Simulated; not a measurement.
# Timings for C3H9BNP: r²SCAN, CCSD(T) and more

C3H9BNP (SMILES PB1CCCN1) has 15 atoms, and is taken here as neutral and with spin multiplicity 1. A run at the CCSD(T)/def2-SVP level (133 basis functions) finished in 20 s, on 4 threads of an Arm Neoverse V1.

Neighbour distances include: B–P 1.92 Å, C–N 1.46 Å, C–C 1.53 to 1.54 Å, B–N 1.40 Å. Single points, run with an electronic-structure code. Each run used 4 threads of an Arm Neoverse V1.
- MP2 (def2-TZVPP, 323 functions; 10 frozen orbitals): 12 s; energy −539.81976 hartree, correlation energy −0.97433 hartree
- CCSD(T) (def2-SVP, 133 functions; 10 frozen orbitals): 20 s; energy −539.40462 hartree, correlation energy −0.89110 hartree

No ratio is drawn from the two times, since the runs differ in settings.

Another geometry was used too. Neighbour distances include: B–P 1.91 Å, C–N 1.45 Å, C–C 1.53 to 1.54 Å, B–N 1.38 Å. Single point, computed with an electronic-structure code. Settings: def2-SVP (133 functions); no search from other starts. r²SCAN-D4 took 2.2 s on 4 threads of an Arm Neoverse V1. Result: energy −540.33746 hartree.

The CCSD(T)/def2-SVP run was launched with `dft run input.yaml --threads 4 --pin off --max-ram 7830MiB --events-out events.jsonl --progress --plain --runs-dir runs`.

Times are wall-clock times, each measured once on a shared host, where other jobs can slow it. The program was a development build of December 2026, and later builds may differ in speed. Unless noted, its times include a search for a lower state from other starts. The results hold for the settings shown, and need not be converged.
